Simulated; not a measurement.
# Timings for TaGe: PBE, B2PLYP and more

TaGe has 2 atoms, and is taken here as neutral and with spin multiplicity 6, which need not be its ground state. A run at the B2PLYP/def2-QZVPP level (170 basis functions) needed 15 s, on one NVIDIA H100 GPU and 2 threads of an AMD EPYC 7R13 (Zen 3). Every run below took under five minutes.

Neighbour distances: Ta–Ge 2.50 Å. Single points, run with an electronic-structure code. Settings: core potential.

| Method | Basis | Energy (hartree) | Correlation energy (hartree) | Dipole (D) | Wall time | Hardware | Notes |
| --- | --- | --- | --- | --- | --- | --- | --- |
| BLYP | def2-SVP (64 functions) | −2133.63272 | – | – | 11 s | 1 thread, Intel Xeon 6975P-C (Granite Rapids) | unrestricted |
| PBE | def2-SVP (64 functions) | −2133.30673 | – | – | 10 s | 1 thread, Intel Xeon 6975P-C (Granite Rapids) | unrestricted |
| r²SCAN | def2-SVP (64 functions) | −2133.60866 | – | 2.58 | 20 s | 1 thread, Intel Xeon 6975P-C (Granite Rapids) | unrestricted; also forces |
| HF | def2-SVP (64 functions) | −2131.37665 | – | – | 4.4 s | 1 thread, Intel Xeon 6975P-C (Granite Rapids) | unrestricted |
| B3LYP | def2-SVP (64 functions) | −2133.64548 | – | – | 2.8 s | 1 thread, Intel Xeon 6975P-C (Granite Rapids) | unrestricted |
| PBE0 | def2-SVP (64 functions) | −2133.31050 | – | 2.55 | 3.2 s | 1 thread, Intel Xeon 6975P-C (Granite Rapids) | unrestricted; also forces |
| ωB97M-V | def2-SVP (64 functions) | −2133.37152 | – | 2.66 | 16 s | 1 thread, Intel Xeon 6975P-C (Granite Rapids) | unrestricted; also forces |
| B2PLYP | def2-QZVPP (170 functions) | −2133.29512 | – | – | 15 s | 1 × NVIDIA H100 + 2 threads, AMD EPYC 7R13 (Zen 3) | 18 frozen orbitals; unrestricted |
| PBE-QIDH | def2-SVP (64 functions) | −2132.72561 | – | – | 8.0 s | 1 thread, Intel Xeon 6975P-C (Granite Rapids) | 18 frozen orbitals; unrestricted |
| MP2 | def2-SVP (64 functions) | −2131.49603 | −0.11938 | – | 8.0 s | 1 thread, Intel Xeon 6975P-C (Granite Rapids) | 18 frozen orbitals; unrestricted |
| RPA@PBE | def2-SVP (64 functions) | −2131.62345 | −0.28675 | – | 14 s | 1 thread, Intel Xeon 6975P-C (Granite Rapids) | 18 frozen orbitals; unrestricted |
| CCSD(T) | def2-SVP (64 functions) | −2131.53763 | −0.17064 | – | 35 s | 1 thread, Intel Xeon 6975P-C (Granite Rapids) | 18 frozen orbitals; restricted open-shell; also forces |
| CCSDT(Q) | def2-SVP (64 functions) | −2131.54033 | −0.17334 | – | 78 s | 1 thread, Intel Xeon 6975P-C (Granite Rapids) | 18 frozen orbitals; restricted open-shell |

No ratio to PBE/def2-SVP is drawn for the higher levels, because of different hardware or settings or searches for a lower state. ⟨S²⟩ of the unrestricted determinant reaches 9.16, against 8.75 for a pure spin state. CCSDT(Q)/def2-SVP lies 2.70 millihartree below CCSD(T)/def2-SVP. The T1 diagnostic reaches 0.057, so coupled cluster is less dependable here than usual.

The B2PLYP/def2-QZVPP run was launched with `dft run in.yaml --threads 2 --pin off --events-out ev --progress --plain --max-ram 24576MiB --backend cuda --devices 0, --max-vram 18GiB`.

Times are wall-clock times, each measured once on a host shared with other jobs, which makes it rough. Other jobs may have used the GPU too. The times of the program are those of a development build of December 2026. Unless noted, its times include a search for a lower state from other starts. Results belong to these settings; their convergence is not shown here.
